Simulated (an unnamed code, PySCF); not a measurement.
# How long does PBE-QIDH take for CHF3?

CHF3 (SMILES FC(F)F) has 5 atoms, and is taken here as neutral and with spin multiplicity 3, which need not be its ground state. A run at the PBE-QIDH/cc-pVTZ-DK level (134 basis functions) finished in 6.0 s in the unnamed code, on 4 threads of an Arm Neoverse V2.

Neighbour distances: C–F 1.33 Å, C–H 1.09 Å. Single points, run with the unnamed code. Settings: unrestricted. Each one ran with 4 threads of an Arm Neoverse V2.

| Method | Basis | Energy (hartree) | Wall time | Notes |
| --- | --- | --- | --- | --- |
| SVWN5 | def2-mTZVPP (96 functions) | −335.74493 | 6.0 s |  |
| PBE-QIDH | cc-pVTZ-DK (134 functions) | −337.86982 | 6.0 s | 4 frozen orbitals; also forces |

No ratio is drawn from the two times, since the runs differ in settings.

Another geometry was used too. Neighbour distances: C–F 1.34 Å, C–H 1.09 Å. Single point, computed with PySCF 2.14.0. Settings: def2-TZVP (130 functions); unrestricted; density fitting; B3LYP-D4. Result: energy −337.99207 hartree, dipole 4.01 D.

The PBE-QIDH/cc-pVTZ-DK run was launched with `dft run in.yaml --threads 4 --pin off --events-out ev --progress --plain --max-ram 10444MiB`.

Each time is the wall time of a single run on a host shared with other jobs, which makes it rough. The unnamed code was a development build of December 2026, and later builds may differ in speed. Unless noted, its times include a search for a lower state from other starts. Results belong to these settings; their convergence is not shown here.
